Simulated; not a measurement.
# What PBE and CCSD(T) cost for Ge4NH14F

Ge4NH14F has 20 atoms, and is taken here as neutral and with spin multiplicity 1. A run at the CCSD(T)/def2-TZVPP level (450 basis functions) finished in 29 s, on one NVIDIA H100 GPU and 11 threads of an AMD EPYC 7R13 (Zen 3). Every run below took under a minute.

Neighbour distances include: Ge–Ge 2.43 Å, Ge–N 1.90 Å, Ge–H 1.53 to 1.58 Å, F–H 1.00 Å. No bond of normal length joins its 5 pieces, which come within 0.79 Å. Single points, computed with an electronic-structure code.

| Method | Basis | Energy (hartree) | Correlation energy (hartree) | HOMO–LUMO gap (eV) | Wall time | Hardware | Notes |
| --- | --- | --- | --- | --- | --- | --- | --- |
| BLYP-D4 | def2-TZVPP (450 functions) | −8471.26753 | – | – | 1.7 s | 1 × NVIDIA H100 + 11 threads, AMD EPYC 7R13 (Zen 3) |  |
| PBE-D4 | def2-TZVPP (450 functions) | −8469.63442 | – | – | 1.8 s | 1 × NVIDIA H100 + 11 threads, AMD EPYC 7R13 (Zen 3) |  |
| B97M-V | def2-TZVPP (450 functions) | −8469.46781 | – | – | 2.3 s | 1 × NVIDIA H100 + 11 threads, AMD EPYC 7R13 (Zen 3) |  |
| r²SCAN-D4 | def2-TZVPP (450 functions) | −8470.95578 | – | – | 2.0 s | 1 × NVIDIA H100 + 11 threads, AMD EPYC 7R13 (Zen 3) |  |
| HF | STO-3G (96 functions) | −8366.83355 | – | – | 0.55 s | 11 threads, AMD EPYC 7R13 (Zen 3) |  |
| B3LYP-D4 | def2-TZVPP (450 functions) | −8471.30136 | – | – | 1.8 s | 1 × NVIDIA H100 + 11 threads, AMD EPYC 7R13 (Zen 3) |  |
| PBE0-D4 | def2-TZVPP (450 functions) | −8469.86177 | – | 5.40 | 1.8 s | 1 × NVIDIA H100 + 11 threads, AMD EPYC 7R13 (Zen 3) |  |
| ωB97M-V | def2-TZVPP (450 functions) | −8470.50574 | – | – | 2.4 s | 1 × NVIDIA H100 + 11 threads, AMD EPYC 7R13 (Zen 3) |  |
| B2PLYP | def2-TZVPP (450 functions) | −8469.47251 | – | – | 2.6 s | 1 × NVIDIA H100 + 11 threads, AMD EPYC 7R13 (Zen 3) | 38 frozen orbitals |
| MP2 | def2-QZVPP (890 functions) | −8466.37613 | −2.68731 | – | 7.5 s | 1 × NVIDIA H100 + 11 threads, AMD EPYC 7R13 (Zen 3) | 38 frozen orbitals |
| RPA@PBE | def2-TZVPP (450 functions) | −8465.92861 | −2.55638 | – | 3.1 s | 1 × NVIDIA H100 + 11 threads, AMD EPYC 7R13 (Zen 3) | 38 frozen orbitals |
| CCSD(T) | def2-TZVPP (450 functions) | −8465.21376 | −1.69985 | – | 29 s | 1 × NVIDIA H100 + 11 threads, AMD EPYC 7R13 (Zen 3) | 38 frozen orbitals |

No ratio to PBE-D4/def2-TZVPP is drawn for the higher levels, because of different settings or a GPU on a shared host.

The CCSD(T)/def2-TZVPP run was launched with `dft run in.yaml --threads 11 --pin off --events-out ev --progress --plain --max-ram 120832MiB --backend cuda --devices 0, --max-vram 75GiB`.

Times are wall-clock times, each measured once on a host shared with other jobs, which makes it rough. The times of the program are those of a development build of December 2026. Unless noted, its times include a search for a lower state from other starts. Results belong to these settings; their convergence is not shown here.
